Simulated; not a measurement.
What HF and r²SCAN cost for InSiH4Se

InSiH4Se (SMILES [SiH3][InH][Se]) has 7 atoms, and is taken here as neutral and with spin multiplicity 2. A run at the r²SCAN-D4/def2-SVP level (96 basis functions) needed 5.1 s, on 2 threads of an AMD EPYC 7R43 (Zen 3). Every run below took under ten seconds.

Neighbour distances: In–Se 2.51 Å, In–Si 2.63 Å, In–H 1.79 Å, Si–H 1.47 Å. Single points, computed with an electronic-structure code. Settings: unrestricted. Hardware for each run: 2 threads of an AMD EPYC 7R43 (Zen 3).

Method     Basis                    Energy (hartree)  Wall time  Notes
r²SCAN-D4  def2-SVP (96 functions)  −2883.22444       5.1 s      no search from other starts; core potential
HF         STO-3G (58 functions)    −8344.41531       8.1 s

No cost ratio is given, since the runs differ in settings.

The r²SCAN-D4/def2-SVP run was launched with:
    dft run input.yaml --threads 2 --pin off --max-ram 4350MiB --events-out events.jsonl --progress --plain --runs-dir runs

Times are wall-clock times, each measured once on a host shared with other jobs, which makes it rough. The program was a development build of December 2026, and later builds may differ in speed. Unless noted, its times include a search for a lower state from other starts. The results hold for the settings shown, and need not be converged.
